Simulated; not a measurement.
# The cost of calculations on C5H5Cl3InN

C5H5Cl3InN has 15 atoms, and is taken here with a charge of −1 and with spin multiplicity 2. A run at the PBE0-D4/def2-TZVP level (377 basis functions) needed 46 s, on 4 threads of an Arm Neoverse V2. Every run below took under five minutes.

Neighbour distances include: In–Cl 2.37 to 2.38 Å, In–N 2.30 Å, C–N 1.35 Å, C–C 1.40 Å. Single points, computed with an electronic-structure code. Settings: def2-TZVP (377 functions); unrestricted; no search from other starts; core potential. Each one ran with 4 threads of an Arm Neoverse V2.
- PBE-D4 (started from an earlier run): 19 s; energy −1818.52881 hartree
- PBE0-D4: 46 s; energy −1818.64960 hartree
- r²SCAN0-D4 (started from an earlier run): 86 s; energy −1819.15691 hartree

No ratio to PBE-D4 is drawn for PBE0-D4 or r²SCAN0-D4, because of different settings or a start from an earlier run. The highest filled level lies above zero in at least one run, where the extra charge is then held only by the finite basis.

The PBE0-D4 run was launched with `dft run in.yaml --threads 4 --pin off --events-out ev --progress --plain --max-ram 6963MiB`.

Each time is the wall time of a single run on a host shared with other jobs, which makes it rough. The program was a development build of December 2026, and later builds may differ in speed. The results hold for the settings shown, and need not be converged.
